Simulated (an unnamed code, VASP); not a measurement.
The cost of calculations on C3H9Ga

The system is C3H9Ga in a periodic box. A run at the HSE06-D3(BJ) level (13 atoms, 1×1×1 k mesh) took 6.8 s in the unnamed code, on one NVIDIA H100 GPU and 2 threads of an AMD EPYC 7R13 (Zen 3).

Cell: 13 atoms, edges of 15.358, 15.858 and 16.358 Å, angles of 90°. Single points, computed with the unnamed code. Settings: a 1×1×1 k mesh; no spin polarisation. Hardware for each run: one NVIDIA H100 GPU and 2 threads of an AMD EPYC 7R13 (Zen 3).

Method        Basis        Gap (eV)  Largest force (eV/Å)  Wall time  Notes
PBE           PAW, 420 eV  4.84      0.025                 2.5 s      also forces
PBEsol        PAW, 420 eV  4.84      0.313                 3.0 s      also forces
r²SCAN        PAW, 500 eV  5.38      0.253                 6.5 s      also forces
HSE06-D3(BJ)  PAW, 420 eV  6.10      –                     6.8 s

No ratio to PBE is drawn for r²SCAN or HSE06-D3(BJ), since the runs differ in settings. The gap is 1.26 eV wider with HSE06-D3(BJ) than with PBE.

The cell is the same as above. Single points with forces and stress, computed with VASP 6.6.1. Settings: a 1×1×1 k mesh; no spin polarisation. Hardware for each run: 1 MPI rank on an Intel Xeon (Emerald Rapids).

Method        Basis                     Gap (eV)  Largest force (eV/Å)  Notes
PBE           PAW (C, Ga_d, H), 520 eV  4.83      0.038
r²SCAN        PAW (C, Ga_d, H), 580 eV  5.37      0.192
HSE06-D3(BJ)  PAW (C, Ga_d, H), 520 eV  6.09      0.215                 PRECFOCK = Fast

The gap is 1.26 eV wider with HSE06-D3(BJ) than with PBE. r²SCAN and HSE06-D3(BJ) include a first step with PBE.

Each step of the HSE06-D3(BJ) (VASP) run was launched with:
    mpirun -np 1 vasp_gam > vasp.out

Each time is the wall time of a single run on a shared host, where other jobs can slow it. Other jobs may have used the GPU too. The unnamed code was a development build of December 2026, and later builds may differ in speed. Gaps lie between the cell's highest filled and lowest empty level on the k mesh. The results hold for the settings shown, and need not be converged.
